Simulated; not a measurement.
# What PBE and CCSD(T) cost for Be4Te3

Be4Te3 has 7 atoms, and is taken here with a charge of +1 and with spin multiplicity 2. A run at the CCSD(T)/def2-SVP level (114 basis functions) finished in 1.7 min, on 4 threads of an Arm Neoverse V2, building on an earlier run. Every run below took under five minutes.

Neighbour distances: Te–Te 2.89 Å, Be–Te 2.21 to 2.43 Å, Be–Be 2.13 Å. Single points, run with an electronic-structure code. Settings: unrestricted; no search from other starts. Hardware for each run: 4 threads of an Arm Neoverse V2.

| Method | Basis | Energy (hartree) | Correlation energy (hartree) | Wall time | Notes |
| --- | --- | --- | --- | --- | --- |
| PBE-D4 | def2-TZVP (226 functions) | −862.79005 | – | 7.0 s | core potential; started from an earlier run; also forces |
| r²SCAN-D4 | def2-TZVP (226 functions) | −863.19870 | – | 17 s | core potential; started from an earlier run |
| HF | STO-3G (101 functions) | −19699.19685 | – | 3.4 s |  |
| B3LYP-D4 | def2-TZVP (226 functions) | −863.20932 | – | 14 s | core potential; started from an earlier run |
| PBE0-D4 | def2-TZVP (226 functions) | −862.86252 | – | 12 s | core potential; started from an earlier run |
| B2PLYP | def2-TZVP (226 functions) | −862.33532 | – | 16 s | 12 frozen orbitals; core potential; started from an earlier run |
| MP2 | def2-TZVP (226 functions) | −861.05673 | −1.62619 | 13 s | 12 frozen orbitals; core potential; started from an earlier run |
| CCSD(T) | def2-SVP (114 functions) | −859.82564 | −0.49795 | 1.7 min | 12 frozen orbitals; core potential; started from an earlier run |

No ratio to PBE-D4/def2-TZVP is drawn for the higher levels, since the runs differ in settings.

The CCSD(T)/def2-SVP run was launched with `dft run in.yaml --threads 4 --pin off --events-out ev --progress --plain --max-ram 4787MiB`.

Each time is the wall time of a single run on a host shared with other jobs, which makes it rough. The times of the program are those of a development build of December 2026. The results hold for the settings shown, and need not be converged.
